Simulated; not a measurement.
# Timings for Ga2H: PBE, MP2 and more

Ga2H has 3 atoms, and is taken here with a charge of −1 and with spin multiplicity 1. A run at the MP2/def2-TZVPD level (117 basis functions) needed 0.70 s, on 4 threads of an Arm Neoverse V2, building on an earlier run. Every run below took under a minute.

Neighbour distances: Ga–Ga 2.46 Å, Ga–H 1.64 Å. Single points, computed with an electronic-structure code. Settings: def2-TZVPD (117 functions); no search from other starts; started from an earlier run. Each run used 4 threads of an Arm Neoverse V2.

| Method | Energy (hartree) | Correlation energy (hartree) | HOMO–LUMO gap (eV) | Wall time | Notes |
| --- | --- | --- | --- | --- | --- |
| PBE-D4 | −3849.70606 | – | – | 4.5 s | also forces |
| r²SCAN-D4 | −3850.25733 | – | – | 12 s |  |
| HF | −3847.02704 | – | 4.94 | 0.80 s |  |
| CAM-B3LYP-D4 | −3850.51470 | – | 2.95 | 1.9 s |  |
| HSE06-D4 | −3849.77524 | – | 0.34 | 2.0 s |  |
| ωB97M-V | −3850.06690 | – | 4.41 | 7.0 s |  |
| MP2 | −3847.46660 | −0.43950 | – | 0.70 s | 18 frozen orbitals |

No ratio to PBE-D4 is drawn for the higher levels, since the runs differ in settings. The highest filled level lies above zero in at least one run, where the extra charge is then held only by the finite basis.

The MP2 run was launched with `dft run in.yaml --threads 4 --pin off --events-out ev --progress --plain --max-ram 3916MiB`.

Each time is the wall time of a single run on a shared host, where other jobs can slow it. The times of the program are those of a development build of December 2026. The results hold for the settings shown, and need not be converged.
